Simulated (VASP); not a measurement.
# FeO at 2 levels of theory: results, times and hardware

The system is a crystal of composition FeO. A run at the r²SCAN level (4 atoms, 10×10×5 k mesh) needed 37 min in VASP, with 1 MPI rank on an AMD EPYC (Zen 5).

Cell: 4 atoms, space group C2/m, edges of 3.085, 3.085 and 5.275 Å, angles of 92.2°, 92.2° and 59.2°, 10.77 Å³ per atom. Single points with forces, stress and populations, computed with VASP 6.6.1. Settings: spin-polarised.
- PBE+U (plane waves to 520 eV with PAW (Fe, O); 10×10×6 mesh; U = 5.3 eV on Fe; also fields on a grid): 44 min with 1 MPI rank on an Intel Xeon Platinum 8259CL (Cascade Lake); gap 1.21 eV, pressure −1.9 GPa, largest force 0.264 eV/Å, net moment 8.00 μB
- r²SCAN (plane waves to 660 eV with PAW (Fe, O); 10×10×5 mesh): 37 min with 1 MPI rank on an AMD EPYC (Zen 5); no gap, pressure −14.5 GPa, largest force 0.083 eV/Å, net moment 8.00 μB

No ratio is drawn from the two times, since the runs differ in hardware and settings. The time of r²SCAN includes a first step with PBE, which took 6.0 min.

Each step of the r²SCAN run was launched with `mpirun -np 1 vasp_std > vasp.out`.

Times are wall-clock times, each measured once on a host shared with other jobs, which makes it rough. Gaps are read on the k mesh, which can miss the band edges. The results hold for the settings shown, and need not be converged.
